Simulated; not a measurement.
CH2BLiMg: results and run times by method

CH2BLiMg (SMILES [Li][Mg-]1[BH][CH+]1) has 6 atoms, and is taken here as neutral and with spin multiplicity 1. A run at the CCSD(T)/def2-TZVPP level (141 basis functions) needed 55 s, on 1 thread of an Intel Xeon at 2.5 GHz (Skylake/Cascade Lake).

Neighbour distances include: Mg–C 2.22 Å, Mg–B 2.64 Å, Li–Mg 2.56 Å, B–C 1.34 Å. Single points, computed with an electronic-structure code. Hardware for each run: 1 thread of an Intel Xeon at 2.5 GHz (Skylake/Cascade Lake).

Method     Basis                    Energy (hartree)  Wall time  Notes
r²SCAN-D4  def2-SVP (65 functions)  −271.48276        4.2 s      no search from other starts
HF         STO-3G (26 functions)    −267.34931        0.69 s

No ratio is drawn from the two times, since the runs differ in settings.

Another geometry was used too. Neighbour distances include: Mg–C 2.18 Å, Mg–B 2.60 Å, Li–Mg 2.75 Å, B–C 1.34 Å. Single point, run with an electronic-structure code. Settings: def2-TZVPP (141 functions). CCSD(T) (3 frozen orbitals) took 55 s on 1 thread of an Intel Xeon at 2.5 GHz (Skylake/Cascade Lake). Result: energy −271.28388 hartree, correlation energy −0.54955 hartree.

The CCSD(T)/def2-TZVPP run was launched with:
    dft run input.yaml --threads 1 --pin off --max-ram 2610MiB --events-out events.jsonl --progress --plain --runs-dir runs

Each time is the wall time of a single run on a shared host, where other jobs can slow it. The times of the program are those of a development build of December 2026. Unless noted, its times include a search for a lower state from other starts. Results belong to these settings; their convergence is not shown here.
